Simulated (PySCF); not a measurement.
# How long does PBE0 take for C3H9O2?

C3H9O2 (SMILES OCCC[OH2+]) has 14 atoms, and is taken here with a charge of +1 and with spin multiplicity 1. A run at the PBE0/cc-pVDZ level (115 basis functions) finished in 3.1 s in PySCF, on 1 thread of an Intel Xeon Platinum 8581C (Emerald Rapids).

Neighbour distances: C–O 1.41 to 1.48 Å, C–C 1.52 to 1.53 Å, O–H 0.96 to 0.98 Å, C–H 1.09 to 1.10 Å. The geometry need not be a minimum. Single points, run with PySCF 2.14.0 (with in-house routines). Settings: density fitting. Hardware for each run: 1 thread of an Intel Xeon Platinum 8581C (Emerald Rapids).

| Method | Basis | Energy (hartree) | HOMO–LUMO gap (eV) | Wall time | Notes |
| --- | --- | --- | --- | --- | --- |
| HF | pcSseg-1 (130 functions) | −268.35025 | 15.87 | 1.5 s | continuum solvent, acetonitrile |
| PBE0 | cc-pVDZ (115 functions) | −269.58494 | 6.57 | 3.1 s |  |

No ratio is drawn from the two times, since the runs differ in settings.

Each time is the wall time of a single run on a host shared with other jobs, which makes it rough. Results belong to these settings; their convergence is not shown here.
